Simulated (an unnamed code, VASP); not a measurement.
# The cost of calculations on BeAsI5

The system is a crystal of composition BeAsI5. A relaxation of cell and atoms at the r²SCAN+rVV10 level (7 atoms, 6×6×6 k mesh) finished in 3.2 min in the unnamed code, on 4 threads of an Arm Neoverse V2.

Starting cell: 7 atoms, space group Immm, edges of 7.566 Å, angles of 142.2°, 109.3° and 83.1°, 34.70 Å³ per atom. Relaxation of cell and atoms, computed with the unnamed code. Settings: plane waves to 500 eV with PAW; a 6×6×6 k mesh; no spin polarisation. r²SCAN+rVV10 took 3.2 min on 4 threads of an Arm Neoverse V2. Result: relaxed volume 35.93 Å³/atom, gap 0.21 eV.

The cell is the same as at the start above. Single point with forces and stress, computed with VASP 6.6.1. Settings: plane waves to 600 eV with PAW (As, Be, I); a 4×4×4 k mesh; no spin polarisation; PBEsol with 1 MPI rank on an AMD EPYC (Zen 5). Result: gap 0.07 eV, pressure 0.0 GPa, largest force 0.007 eV/Å.

The r²SCAN+rVV10 run was launched with `dft run input.yaml --threads 4 --pin off --max-ram 4608MiB --backend cpu --events-out ev --progress --plain --runs-dir out`.

Each time is the wall time of a single run on a host shared with other jobs, which makes it rough. The unnamed code was a development build of December 2026, and later builds may differ in speed. Gaps are read on the k mesh, which can miss the band edges. The results hold for the settings shown, and need not be converged.
